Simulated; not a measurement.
# The cost of calculations on Zr32O65

The system is a supercell of composition Zr32O65 with a charge of −2 per cell. A run at the HSE06 level (97 atoms, 1×1×1 k mesh) took 3.8 min, on 8 threads of an AMD EPYC 7R43 (Zen 3). Every run below took under five minutes.

Cell: 97 atoms, edges of 10.379, 10.483 and 10.758 Å, angles of 90°, 99.7° and 90°, 11.90 Å³ per atom. Single points with forces, computed with an electronic-structure code. Settings: no spin polarisation. Each run used 8 threads of an AMD EPYC 7R43 (Zen 3).
- PBE (plane waves to 420 eV with PAW (an earlier set); 1×1×1 shifted mesh): 25 s; gap 3.17 eV, largest force 0.026 eV/Å
- r²SCAN (plane waves to 500 eV with PAW (an earlier set); 1×1×1 mesh): 23 s; gap 3.51 eV, largest force 0.112 eV/Å
- HSE06 (plane waves to 420 eV with PAW (an earlier set); 1×1×1 mesh): 3.8 min; gap 4.55 eV, largest force 0.361 eV/Å

No ratio to PBE is drawn for r²SCAN or HSE06, since the runs differ in settings.

The HSE06 run was launched with `dft run input.yaml --threads 8 --pin off --max-ram 19783MiB --backend cpu --events-out ev --progress --plain --runs-dir out`.

Each time is the wall time of a single run on a shared host, where other jobs can slow it. The program was a development build of December 2026, and later builds may differ in speed. Gaps lie between the cell's highest filled and lowest empty level on the k mesh. The results hold for the settings shown, and need not be converged.
